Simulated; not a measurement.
# Timings for C4H10BNSi: r²SCAN, CCSD(T) and more

C4H10BNSi (SMILES CN1B[SiH2]C=CC1) has 17 atoms, and is taken here as neutral and with spin multiplicity 1. A run at the CCSD(T)/def2-SVP level (152 basis functions) needed 33 s, on 4 threads of an Arm Neoverse V1. Every run below took under a minute.

Neighbour distances include: Si–C 1.87 Å, B–Si 2.00 Å, C–N 1.45 Å, C–C 1.34 to 1.50 Å. Single points, computed with an electronic-structure code. Hardware for each run: 4 threads of an Arm Neoverse V1.
- MP2 (def2-TZVPP, 368 functions; 11 frozen orbitals): 11 s; energy −526.54696 hartree, correlation energy −1.08992 hartree
- CCSD(T) (def2-SVP, 152 functions; 11 frozen orbitals): 33 s; energy −526.10276 hartree, correlation energy −1.00464 hartree

No cost ratio is given, since the runs differ in settings.

Another geometry was used too. Neighbour distances include: Si–C 1.88 Å, B–Si 1.95 Å, C–N 1.45 Å, C–C 1.32 to 1.50 Å. Single point, run with an electronic-structure code. Settings: def2-SVP (152 functions); no search from other starts. r²SCAN-D4 took 2.2 s on 4 threads of an Arm Neoverse V1. Result: energy −527.09855 hartree.

The CCSD(T)/def2-SVP run was launched with `dft run input.yaml --threads 4 --pin off --max-ram 7830MiB --events-out events.jsonl --progress --plain --runs-dir runs`.

Times are wall-clock times, each measured once on a shared host, where other jobs can slow it. The times of the program are those of a development build of December 2026. Unless noted, its times include a search for a lower state from other starts. Results belong to these settings; their convergence is not shown here.
